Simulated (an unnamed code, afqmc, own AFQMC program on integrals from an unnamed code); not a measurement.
What PBE and CCSD(T) cost for CHSi

CHSi has 3 atoms, and is taken here as neutral and with spin multiplicity 6, which need not be its ground state. A run at the CCSD(T)/def2-QZVPP level (157 basis functions) took 14 s in the unnamed code, on one NVIDIA H100 GPU and 2 threads of an AMD EPYC 7R13 (Zen 3).

Neighbour distances: Si–C 1.84 Å, Si–H 1.53 Å. Single points, run with the unnamed code.

Method    Basis                       Energy (hartree)  Correlation energy (hartree)  Wall time  Hardware                                            Notes
PBE       6-31G (24 functions)        −327.58583        –                             0.42 s     1 thread, Arm Neoverse V2                           unrestricted
r²SCAN    6-31G (24 functions)        −327.75529        –                             1.1 s      1 thread, Arm Neoverse V2                           unrestricted
HF        6-31G (24 functions)        −327.07834        –                             0.12 s     1 thread, Arm Neoverse V2                           unrestricted
B3LYP     6-31G (24 functions)        −327.80260        –                             0.60 s     1 thread, Arm Neoverse V2                           unrestricted
PBE0      6-31G (24 functions)        −327.62475        –                             0.57 s     1 thread, Arm Neoverse V2                           unrestricted
ωB97M-V   6-31G (24 functions)        −327.74362        –                             2.5 s      1 thread, Arm Neoverse V2                           unrestricted
PBE-QIDH  6-31G (24 functions)        −327.49378        –                             0.57 s     1 thread, Arm Neoverse V2                           6 frozen orbitals; unrestricted
RPA@PBE   6-31G (24 functions)        −327.20093        −0.13594                      0.51 s     1 thread, Arm Neoverse V2                           6 frozen orbitals; unrestricted
CCSD(T)   6-31G (24 functions)        −327.15247        −0.07412                      0.30 s     1 thread, Arm Neoverse V2                           6 frozen orbitals; unrestricted
CCSD(T)   def2-QZVPP (157 functions)  −327.35350        −0.18879                      14 s       1 × NVIDIA H100 + 2 threads, AMD EPYC 7R13 (Zen 3)  6 frozen orbitals; unrestricted
CCSDT(Q)  6-31G (24 functions)        −327.15295        −0.07460                      1.6 s      1 thread, Arm Neoverse V2                           6 frozen orbitals; unrestricted
CCSDTQ    6-31G (24 functions)        −327.15297        −0.07462                      17 s       1 thread, Arm Neoverse V2                           6 frozen orbitals; unrestricted
full CI   6-31G (24 functions)        −327.15292        –                             19 s       1 thread, Arm Neoverse V2                           6 frozen orbitals; restricted open-shell

No ratio to PBE/6-31G is drawn for the higher levels, because of different hardware or settings or searches for a lower state. CCSDTQ/6-31G lies 0.50 millihartree below CCSD(T)/6-31G.

The geometry is the same as above. Single point, run with afqmc (an in-house AFQMC program). Settings: cc-pVDZ (37 functions); unrestricted; 9 correlated electrons; integrals made beforehand. AFQMC/HF (phaseless, with the HF trial state; statistical error 0.72 millihartree) on one NVIDIA H100 GPU and 2 threads of an AMD EPYC 7R13 (Zen 3). Result: energy −327.28195 hartree.

The CCSD(T)/def2-QZVPP run was launched with:
    dft run in.yaml --threads 2 --pin off --events-out ev --progress --plain --max-ram 24576MiB --backend cuda --devices 0, --max-vram 18GiB

Each time is the wall time of a single run on a host shared with other jobs, which makes it rough. Other jobs may have used the GPU too. The unnamed code was a development build of December 2026, and later builds may differ in speed. Unless noted, its times include a search for a lower state from other starts. Results belong to these settings; their convergence is not shown here.
